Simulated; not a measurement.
# Timings for FePt: PBE and r²SCAN

The system is a crystal of composition FePt. A run at the r²SCAN level (2 atoms, 18×18×18 k mesh) finished in 32 s, on 1 thread of an AMD EPYC 7R43 (Zen 3).

Cell: 2 atoms, space group R-3m, edges of 4.652 Å, angles of 34.1°, 14.13 Å³ per atom. Single points with forces and stress, computed with an electronic-structure code. Settings: an 18×18×18 k mesh; no spin polarisation.

| Method | Basis | Gap (eV) | Pressure (GPa) | Wall time | Hardware |
| --- | --- | --- | --- | --- | --- |
| PBE | PAW, 420 eV | none | −14.8 | 15 s | 1 thread, Intel Xeon Platinum 8259CL (Cascade Lake) |
| r²SCAN | PAW, 500 eV | none | −21.0 | 32 s | 1 thread, AMD EPYC 7R43 (Zen 3) |

No ratio is drawn from the two times, since the runs differ in hardware and settings.

The r²SCAN run was launched with `dft run input.yaml --threads 1 --pin off --max-ram 2560MiB --backend cpu --events-out ev --progress --plain --runs-dir out`.

Each time is the wall time of a single run on a shared host, where other jobs can slow it. The times of the program are those of a development build of December 2026. The results hold for the settings shown, and need not be converged.
